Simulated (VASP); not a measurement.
# Timings for Se: RPBE and r²SCAN

The system is a periodic cell of composition Se. A run at the r²SCAN-D3(BJ) level (3 atoms, 5×5×5 shifted k mesh) finished in 1.7 min in VASP, with 1 MPI rank on an Intel Xeon.

Cell: 3 atoms, edges of 4.229, 4.295 and 3.487 Å, angles of 91.4°, 90.1° and 120.3°, 18.23 Å³ per atom. Single points with forces and stress, run with VASP 6.6.1. Settings: a 5×5×5 shifted k mesh; no spin polarisation. Each one ran with 1 MPI rank on an Intel Xeon.
- RPBE (plane waves to 500 eV with PAW (Se)): 26 s; no gap, pressure 18.0 GPa, largest force 0.482 eV/Å
- r²SCAN-D3(BJ) (plane waves to 550 eV with PAW (Se)): 1.7 min; no gap, pressure 13.4 GPa, largest force 0.397 eV/Å

No ratio is drawn from the two times, since the runs differ in settings. The time of r²SCAN-D3(BJ) includes a first step with PBE, which took 21 s.

Each step of the r²SCAN-D3(BJ) run was launched with `mpirun -np 1 vasp_std > vasp.out`.

Times are wall-clock times, each measured once on a shared host, where other jobs can slow it. Results belong to these settings; their convergence is not shown here.
